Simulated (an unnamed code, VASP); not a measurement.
# WMo19: results and run times by method

The system is a slab of composition WMo19. A relaxation of the atoms at the r²SCAN+rVV10 level (20 atoms, 8×8×1 k mesh) needed 4.8 min in the unnamed code, on 4 threads of an Intel Xeon 6975P-C (Granite Rapids).

Starting cell: 20 atoms, edges of 5.445, 5.445 and 20.891 Å, angles of 90°, 90° and 109.5°. Relaxation of the atoms, computed with the unnamed code. Further output: fields on a grid. Settings: plane waves to 500 eV with PAW (an earlier set); an 8×8×1 k mesh; no spin polarisation. r²SCAN+rVV10 took 4.8 min on 4 threads of an Intel Xeon 6975P-C (Granite Rapids). Result: no gap.

Another structure of this composition: 20 atoms, edges of 5.420, 5.420 and 20.851 Å, angles of 90°, 90° and 109.5°. Single point with forces, stress and fields on a grid, run with VASP 6.6.1. Settings: plane waves to 400 eV with PAW (Mo_sv, W_sv); an 8×8×1 k mesh; no spin polarisation; PBEsol. Result: no gap, largest force 0.038 eV/Å.

The r²SCAN+rVV10 run was launched with `dft run input.yaml --threads 4 --pin off --max-ram 10240MiB --backend cpu --events-out ev --progress --plain --runs-dir out`.

Times are wall-clock times, each measured once on a host shared with other jobs, which makes it rough. The unnamed code was a development build of December 2026, and later builds may differ in speed. Results belong to these settings; their convergence is not shown here.
